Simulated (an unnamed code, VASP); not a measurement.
# Timings for Ga27As26: PBE, HSE06 and more

The system is a supercell of composition Ga27As26 with a charge of +3 per cell. A run at the HSE06 level (53 atoms, 1×1×1 k mesh) needed 45 min in VASP, with 1 MPI rank on an AMD EPYC (Zen 5).

Cell: 53 atoms, edges of 12.020 Å, angles of 60°, 23.17 Å³ per atom. Single points with forces, computed with the unnamed code. Settings: a 2×2×2 shifted k mesh; no spin polarisation. Each one ran with one NVIDIA H100 GPU and 2 threads of an AMD EPYC 7R13 (Zen 3).
- PBE (plane waves to 420 eV with PAW; started from an earlier run; also populations and analysis of states): gap 0.50 eV, largest force 0.019 eV/Å
- r²SCAN (plane waves to 500 eV with PAW): gap 0.67 eV, largest force 0.106 eV/Å

The cell is the same as above. Single points with forces and stress, run with VASP 6.6.1. Settings: plane waves to 400 eV with PAW (As, Ga_d); a 1×1×1 k mesh; no spin polarisation. Each one ran with 1 MPI rank on an AMD EPYC (Zen 5).
- PBE: 7.3 min; largest force 0.225 eV/Å
- HSE06 (PRECFOCK = Fast): 45 min; largest force 0.284 eV/Å

On like hardware and at like settings, HSE06 took about 6.2 times as long as PBE. The time of HSE06 includes a first step with PBE, which took 6.3 min.

Each step of the HSE06 run was launched with `mpirun -np 1 vasp_gam > vasp.out`.

Each time is the wall time of a single run on a host shared with other jobs, which makes it rough. The unnamed code was a development build of December 2026. Gaps lie between the cell's highest filled and lowest empty level on the k mesh. The results hold for the settings shown, and need not be converged.
